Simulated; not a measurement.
How long does CCSD(T) take for WSOClF?

WSOClF (SMILES [O]=[W]([F])(=[S])[Cl]) has 5 atoms, and is taken here as neutral and with spin multiplicity 3, which need not be its ground state. A run at the CCSD(T)/def2-SVP level (96 basis functions) finished in 1.8 min, on 2 threads of an Arm Neoverse N1.

Neighbour distances: W–Cl 2.30 Å, W–S 2.32 Å, W–F 1.87 Å, W–O 1.68 Å. Single points, computed with an electronic-structure code. Settings: unrestricted; core potential. Each one ran with 2 threads of an Arm Neoverse N1.

Method   Basis                       Energy (hartree)  Correlation energy (hartree)  Wall time  Notes
MP2      def2-TZVPP (202 functions)  −1099.25763       −1.28947                      53 s       12 frozen orbitals
CCSD(T)  def2-SVP (96 functions)     −1098.39312       −0.97788                      1.8 min    12 frozen orbitals

No ratio is drawn from the two times, since the runs differ in settings.

Another geometry was used too. Neighbour distances: W–Cl 2.26 Å, W–S 2.12 Å, W–F 1.86 Å, W–O 1.69 Å. Single point, computed with an electronic-structure code. Settings: def2-TZVPD (215 functions); unrestricted; core potential. PBE0 took 81 s on 2 threads of an Arm Neoverse N1. Result: energy −1100.30415 hartree.

The CCSD(T)/def2-SVP run was launched with:
    dft run input.yaml --threads 2 --pin off --max-ram 5220MiB --events-out events.jsonl --progress --plain --runs-dir runs

Each time is the wall time of a single run on a host shared with other jobs, which makes it rough. The times of the program are those of a development build of December 2026. Unless noted, its times include a search for a lower state from other starts. The results hold for the settings shown, and need not be converged.
